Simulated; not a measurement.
# Timings for C2H2SSe: LC-ωPBE and r²SCAN50

C2H2SSe has 6 atoms, and is taken here with a charge of +1 and with spin multiplicity 2. A run at the r²SCAN50/cc-pVTZ-DK level (165 basis functions) needed 61 s, on 2 threads of an Arm Neoverse V1. Every run below took under five minutes.

Neighbour distances include: C–Se 1.69 Å, C–S 1.77 Å, C–C 1.31 Å, S–H 1.35 Å. Single point with forces, computed with an electronic-structure code. Settings: def2-SVP (88 functions); unrestricted. LC-ωPBE took 11 s on 2 threads of an Arm Neoverse V1. Result: energy −2875.78136 hartree.

Another geometry was used too. Neighbour distances include: C–Se 2.22 Å, C–S 1.84 Å, C–C 1.08 Å, S–H 1.12 Å. The geometry need not be a minimum. Single point with forces, run with an electronic-structure code. Settings: cc-pVTZ-DK (165 functions); unrestricted. r²SCAN50 took 61 s on 2 threads of an Arm Neoverse V1. Result: energy −2905.85592 hartree.

The r²SCAN50/cc-pVTZ-DK run was launched with `dft run in.yaml --threads 2 --pin off --events-out ev --progress --plain --max-ram 4352MiB`.

Times are wall-clock times, each measured once on a shared host, where other jobs can slow it. The program was a development build of December 2026, and later builds may differ in speed. Unless noted, its times include a search for a lower state from other starts. Results belong to these settings; their convergence is not shown here.
